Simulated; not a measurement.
# C14H10O2 at 3 levels of theory: results, times and hardware

C14H10O2 has 26 atoms, and is taken here with a charge of −1 and with spin multiplicity 2. A run at the PBE0-D4/def2-SVP level (274 basis functions) finished in 23 s, on 4 threads of an Arm Neoverse V1. Every run below took under five minutes.

Neighbour distances: C–O 1.21 to 1.22 Å, C–C 1.39 to 1.50 Å, C–H 1.09 to 1.12 Å. Single points, run with an electronic-structure code. Settings: def2-SVP (274 functions); unrestricted; no search from other starts. Hardware for each run: 4 threads of an Arm Neoverse V1.

| Method | Energy (hartree) | Wall time | Notes |
| --- | --- | --- | --- |
| PBE-D4 | −688.70106 | 12 s | started from an earlier run |
| PBE0-D4 | −688.73369 | 23 s |  |

No ratio is drawn from the two times, since the runs differ in settings. The highest filled level lies above zero in at least one run, where the extra charge is then held only by the finite basis.

The starting geometry is the same as above. Geometry optimisation, computed with an electronic-structure code. Settings: def2-SVP (274 functions); unrestricted; no search from other starts. r²SCAN-D4 took 2.4 min on 4 threads of an Arm Neoverse V1. Result: energy −689.13009 hartree.

The highest filled level lies above zero in at least one run, where the extra charge is then held only by the finite basis.

The PBE0-D4 run was launched with `dft run in.yaml --threads 4 --pin off --events-out ev --progress --plain --max-ram 9574MiB`.

Times are wall-clock times, each measured once on a shared host, where other jobs can slow it. The program was a development build of December 2026, and later builds may differ in speed. The results hold for the settings shown, and need not be converged.
